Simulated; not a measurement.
# Timings for CLiSSe: r²SCAN, CCSD(T) and more

CLiSSe has 4 atoms, and is taken here as neutral and with spin multiplicity 2. A run at the CCSD(T)/def2-SVP level (73 basis functions) finished in 27 s, on 1 thread of an Intel Xeon at 2.5 GHz (Skylake/Cascade Lake).

Neighbour distances include: C–Se 1.81 Å, Li–Se 2.42 Å, C–S 1.64 Å, Li–S 2.33 Å. Single points, computed with an electronic-structure code. Settings: unrestricted. Each run used 1 thread of an Intel Xeon at 2.5 GHz (Skylake/Cascade Lake).
- PBE0 (def2-TZVPD, 157 functions; also forces): 28 s; energy −2844.92007 hartree, dipole 4.65 D
- MP2 (def2-TZVPP, 140 functions; 15 frozen orbitals): 25 s; energy −2843.34056 hartree, correlation energy −0.61151 hartree
- CCSD(T) (def2-SVP, 73 functions; 15 frozen orbitals): 27 s; energy −2842.75479 hartree, correlation energy −0.51387 hartree

No ratio to PBE0/def2-TZVPD is drawn for MP2/def2-TZVPP or CCSD(T)/def2-SVP, since the runs differ in settings.

Another geometry was used too. Neighbour distances include: C–Se 1.76 Å, Li–Se 2.47 Å, C–S 1.61 Å, Li–S 2.40 Å. Single point, run with an electronic-structure code. Settings: def2-SVP (73 functions); unrestricted; no search from other starts. r²SCAN-D4 took 7.5 s on 1 thread of an Intel Xeon at 2.5 GHz (Skylake/Cascade Lake). Result: energy −2844.87289 hartree.

The CCSD(T)/def2-SVP run was launched with `dft run input.yaml --threads 1 --pin off --max-ram 2610MiB --events-out events.jsonl --progress --plain --runs-dir runs`.

Times are wall-clock times, each measured once on a shared host, where other jobs can slow it. The times of the program are those of a development build of December 2026. Unless noted, its times include a search for a lower state from other starts. The results hold for the settings shown, and need not be converged.
